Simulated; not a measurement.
# What PBE and RPA@PBE cost for Au2Br

Au2Br has 3 atoms, and is taken here with a charge of +1 and with spin multiplicity 5, which need not be its ground state. A run at the RPA@PBE/def2-TZVP level (128 basis functions) took 3.8 s, on 4 threads of an Intel Xeon Platinum 8259CL (Cascade Lake), building on an earlier run. Every run below took under a minute.

Neighbour distances: Au–Au 2.71 Å, Au–Br 2.59 Å. Single points, run with an electronic-structure code. Settings: def2-TZVP (128 functions); unrestricted; no search from other starts; core potential; started from an earlier run. Hardware for each run: 4 threads of an Intel Xeon Platinum 8259CL (Cascade Lake).

| Method | Energy (hartree) | Correlation energy (hartree) | Wall time | Notes |
| --- | --- | --- | --- | --- |
| PBE-D4 | −2844.91968 | – | 2.5 s |  |
| r²SCAN-D4 | −2845.31620 | – | 4.8 s |  |
| r²SCAN0-D4 | −2845.17360 | – | 7.0 s |  |
| r²SCANh-D4 | −2845.25781 | – | 6.5 s |  |
| ωB97M-V | −2844.85818 | – | 16 s |  |
| PBE-QIDH | −2844.18031 | – | 7.0 s | 9 frozen orbitals |
| RPA@PBE | −2843.00236 | −1.51528 | 3.8 s | 9 frozen orbitals |

No ratio to PBE-D4 is drawn for the higher levels, because of a start from an earlier run.

The RPA@PBE run was launched with `dft run in.yaml --threads 4 --pin off --events-out ev --progress --plain --max-ram 3916MiB`.

Each time is the wall time of a single run on a shared host, where other jobs can slow it. The program was a development build of December 2026, and later builds may differ in speed. Results belong to these settings; their convergence is not shown here.
